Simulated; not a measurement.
Timings for Ta35N60H: PBEsol, HSE06 and more

The system is a supercell of composition Ta35N60H with a charge of −4 per cell. A run at the HSE06 level (96 atoms, 1×1×1 k mesh) finished in 2.9 min, on 8 threads of an AMD EPYC 7R43 (Zen 3), building on an earlier run.

Cell: 96 atoms, edges of 11.632, 10.924 and 10.235 Å, angles of 90°, 90° and 110.8°, 12.67 Å³ per atom. Single points with forces, run with an electronic-structure code. Settings: a 1×1×1 k mesh; no spin polarisation. Each one ran with 8 threads of an AMD EPYC 7R43 (Zen 3).

Method  Basis                         Gap (eV)  Largest force (eV/Å)  Wall time  Notes
PBEsol  PAW (an earlier set), 420 eV  1.37      0.016                 6.6 s      started from an earlier run
r²SCAN  PAW (an earlier set), 500 eV  1.75      0.531                 19 s
HSE06   PAW (an earlier set), 420 eV  2.42      0.687                 2.9 min    started from an earlier run; also populations and analysis of states

No ratio to PBEsol is drawn for r²SCAN or HSE06, since the runs differ in settings. From PBEsol to HSE06 the gap goes from 1.37 to 2.42 eV.

The HSE06 run was launched with:
    dft run input.yaml --threads 8 --pin off --max-ram 19783MiB --backend cpu --events-out ev --progress --plain --runs-dir out

Each time is the wall time of a single run on a shared host, where other jobs can slow it. The program was a development build of December 2026, and later builds may differ in speed. Gaps lie between the cell's highest filled and lowest empty level on the k mesh. Results belong to these settings; their convergence is not shown here.
